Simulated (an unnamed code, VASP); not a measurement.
# Timings for CaIn15P16: PBE, HSE06 and more

The system is a supercell of composition CaIn15P16 with a charge of +1 per cell. A run at the HSE06 level (32 atoms, 1×1×1 shifted k mesh) needed 17 min in VASP, with 1 MPI rank on an AMD EPYC (Zen 5).

Cell: 32 atoms, edges of 10.233 Å, angles of 109.5°, 25.78 Å³ per atom. Single points with forces and stress, computed with VASP 6.6.1. Settings: no spin polarisation.

| Method | Basis | k mesh | Largest force (eV/Å) | Wall time | Hardware | Notes |
| --- | --- | --- | --- | --- | --- | --- |
| PBE | PAW (Ca_sv, In_d, P), 400 eV | 1×1×1 | 0.291 | 2.8 min | 1 MPI rank, AMD EPYC (Zen 5) | also fields on a grid |
| r²SCAN | PAW (Ca_sv, In_d, P), 440 eV | 1×1×1 shifted | 0.156 | 11 min | 1 MPI rank, Intel Xeon | symmetry off; also fields on a grid |
| HSE06 | PAW (Ca_sv, In_d, P), 400 eV | 1×1×1 shifted | 0.178 | 17 min | 1 MPI rank, AMD EPYC (Zen 5) | PRECFOCK = Fast; symmetry off |

No ratio to PBE is drawn for r²SCAN or HSE06, since the runs differ in hardware or settings. The times of r²SCAN and HSE06 include a first step with PBE, which took 4.7 min and 4.1 min.

The cell is the same as above. Single points with forces, run with the unnamed code. Settings: a 1×1×1 shifted k mesh; no spin polarisation.

| Method | Basis | Gap (eV) | Largest force (eV/Å) | Hardware |
| --- | --- | --- | --- | --- |
| PBE | PAW (an earlier set), 550 eV | 0.08 | 0.016 | 1 × NVIDIA H100 + 2 threads, AMD EPYC 7R13 (Zen 3) |
| r²SCAN | PAW (an earlier set), 500 eV | 0.09 | 0.128 | 8 threads, Intel Xeon Platinum 8259CL (Cascade Lake) |
| r²SCAN | PAW (an earlier set), 500 eV | 0.09 | 0.128 | 1 × NVIDIA H100 + 2 threads, AMD EPYC 7R13 (Zen 3) |

No ratio to PBE is drawn for r²SCAN (CPU) or r²SCAN (GPU), since the runs differ in hardware or settings.

Each step of the HSE06 run was launched with `mpirun -np 1 vasp_std > vasp.out`.

Times are wall-clock times, each measured once on a shared host, where other jobs can slow it. The unnamed code was a development build of December 2026. Gaps lie between the cell's highest filled and lowest empty level on the k mesh. The 1×1×1 mesh is coarse, and a denser one would cost more. The results hold for the settings shown, and need not be converged.
